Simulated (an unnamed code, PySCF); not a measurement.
# Timings for C3H7NSi: PBE, B3LYP and more

C3H7NSi (SMILES C[SiH](C)C#N) has 12 atoms, and is taken here as neutral and with spin multiplicity 1. An NMR calculation at the B3LYP/pcSseg-2 level (285 basis functions) finished in 37 s in PySCF, on 1 thread of an Arm Neoverse V1.

Neighbour distances: Si–C 1.87 Å, C–N 1.16 Å, Si–H 1.49 Å, C–H 1.10 Å. NMR calculations, computed with PySCF 2.14.0 (with in-house routines). Settings: pcSseg-2 (285 functions); density fitting. Each run used 1 thread of an Arm Neoverse V1.

| Method | Mean C shielding (ppm) | Mean H shielding (ppm) | HOMO–LUMO gap (eV) | Wall time |
| --- | --- | --- | --- | --- |
| LDA | 138.8 | 29.82 | 6.62 | 39 s |
| PBE | 139.1 | 30.25 | 6.67 | 47 s |
| B3LYP | 138.0 | 30.48 | 8.44 | 37 s |
| BHandHLYP | 141.7 | 30.55 | 10.93 | 36 s |
| PBE0 | 142.5 | 30.33 | 8.91 | 37 s |

At the same numerical settings on the same kind of machine, PBE0 took about 0.79 times as long as PBE. A ratio under one can come from fewer iterations or a quieter host.

Another geometry was used too. Neighbour distances: Si–C 1.86 Å, C–N 1.15 Å, Si–H 1.48 Å, C–H 1.09 Å. Single points with forces, run with the unnamed code. Settings: def2-TZVP (203 functions). Each one ran with 1 thread of an Intel Xeon at 2.5 GHz (Skylake/Cascade Lake).

| Method | Energy (hartree) | HOMO–LUMO gap (eV) | Dipole (D) |
| --- | --- | --- | --- |
| BLYP | −462.79231 | 6.76 | 4.17 |
| PBE0 | −462.53281 | 9.06 | 4.25 |

The PBE0/def2-TZVP run was launched with `dft run job.yaml --threads 1 --pin off --max-ram 2610MiB --events-out events.jsonl --progress --plain --runs-dir runs`.

Times are wall-clock times, each measured once on a shared host, where other jobs can slow it. The unnamed code was a development build of December 2026. Results belong to these settings; their convergence is not shown here.
